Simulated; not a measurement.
# C3H9PSi: results and run times by method

C3H9PSi (SMILES CC1PC1[SiH3]) has 14 atoms, and is taken here as neutral and with spin multiplicity 1. A run at the CCSD(T)/def2-SVP level (123 basis functions) finished in 16 s, on 2 threads of an Intel Xeon at 2.7 GHz.

Neighbour distances include: C–P 1.88 to 1.89 Å, Si–C 1.87 Å, C–C 1.50 to 1.51 Å, P–H 1.43 Å. Single points, run with an electronic-structure code. Each run used 2 threads of an Intel Xeon at 2.7 GHz.

| Method | Basis | Energy (hartree) | Correlation energy (hartree) | Wall time | Notes |
| --- | --- | --- | --- | --- | --- |
| MP2 | def2-TZVPP (303 functions) | −749.34772 | −0.80014 | 15 s | 13 frozen orbitals |
| CCSD(T) | def2-SVP (123 functions) | −748.94151 | −0.74197 | 16 s | 13 frozen orbitals |

No ratio is drawn from the two times, since the runs differ in settings.

Another geometry was used too. Neighbour distances include: C–P 1.85 to 1.86 Å, Si–C 1.89 Å, C–C 1.50 to 1.51 Å, P–H 1.40 Å. Single point, run with an electronic-structure code. Settings: def2-SVP (123 functions); no search from other starts. r²SCAN-D4 took 3.3 s on 2 threads of an Intel Xeon at 2.7 GHz. Result: energy −750.13958 hartree.

The CCSD(T)/def2-SVP run was launched with `dft run input.yaml --threads 2 --pin off --max-ram 4350MiB --events-out events.jsonl --progress --plain --runs-dir runs`.

Times are wall-clock times, each measured once on a host shared with other jobs, which makes it rough. The program was a development build of December 2026, and later builds may differ in speed. Unless noted, its times include a search for a lower state from other starts. Results belong to these settings; their convergence is not shown here.
